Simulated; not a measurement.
# Timings for C2H5F3OZr: PBE0, CCSD(T) and more

C2H5F3OZr (SMILES CC[O][Zr]([F])([F])[F]) has 12 atoms, and is taken here as neutral and with spin multiplicity 3, which need not be its ground state. A run at the CCSD(T)/def2-SVP level (140 basis functions) finished in 7.3 min, on 2 threads of an Arm Neoverse V2. Every run below took under ten minutes.

Neighbour distances include: Zr–F 1.91 to 1.94 Å, Zr–O 2.34 Å, C–O 1.36 Å, C–C 1.51 Å. Single points, computed with an electronic-structure code. Settings: unrestricted; core potential. Each one ran with 2 threads of an Arm Neoverse V2.

| Method | Basis | Energy (hartree) | Correlation energy (hartree) | Wall time | Notes |
| --- | --- | --- | --- | --- | --- |
| MP2 | def2-TZVPP (312 functions) | −500.38436 | −1.62161 | 54 s | 6 frozen orbitals |
| CCSD(T) | def2-SVP (140 functions) | −499.49075 | −1.29512 | 7.3 min | 6 frozen orbitals |

No ratio is drawn from the two times, since the runs differ in settings.

Another geometry was used too. Neighbour distances include: Zr–F 1.91 Å, Zr–O 1.89 Å, C–O 1.40 Å, C–C 1.51 Å. Single point, run with an electronic-structure code. Settings: def2-SVPD (206 functions); unrestricted; core potential. PBE0 took 77 s on 2 threads of an Arm Neoverse V2. Result: energy −500.30470 hartree.

The CCSD(T)/def2-SVP run was launched with `dft run input.yaml --threads 2 --pin off --max-ram 6090MiB --events-out events.jsonl --progress --plain --runs-dir runs`.

Each time is the wall time of a single run on a shared host, where other jobs can slow it. The times of the program are those of a development build of December 2026. Unless noted, its times include a search for a lower state from other starts. Results belong to these settings; their convergence is not shown here.
